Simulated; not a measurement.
# Timings for C2H8ClGaSi: MP2 and CCSD(T)

C2H8ClGaSi (SMILES [CH3][Ga]([SiH3])[CH2]Cl) has 13 atoms, and is taken here as neutral and with spin multiplicity 1. A run at the CCSD(T)/def2-SVP level (136 basis functions) finished in 63 s, on 2 threads of an AMD EPYC (Zen 3). Every run below took under five minutes.

Neighbour distances include: Ga–Si 2.43 Å, Ga–C 1.99 to 2.01 Å, C–Cl 1.85 Å, Si–H 1.50 Å. Single points, run with an electronic-structure code. Hardware for each run: 2 threads of an AMD EPYC (Zen 3).

| Method | Basis | Energy (hartree) | Correlation energy (hartree) | Wall time | Notes |
| --- | --- | --- | --- | --- | --- |
| MP2 | def2-TZVPP (306 functions) | −2753.02290 | −0.90202 | 29 s | 21 frozen orbitals |
| CCSD(T) | def2-SVP (136 functions) | −2752.34389 | −0.81991 | 63 s | 21 frozen orbitals |

No ratio is drawn from the two times, since the runs differ in settings.

The CCSD(T)/def2-SVP run was launched with `dft run input.yaml --threads 2 --pin off --max-ram 5220MiB --events-out events.jsonl --progress --plain --runs-dir runs`.

Times are wall-clock times, each measured once on a host shared with other jobs, which makes it rough. The times of the program are those of a development build of December 2026. Unless noted, its times include a search for a lower state from other starts. Results belong to these settings; their convergence is not shown here.
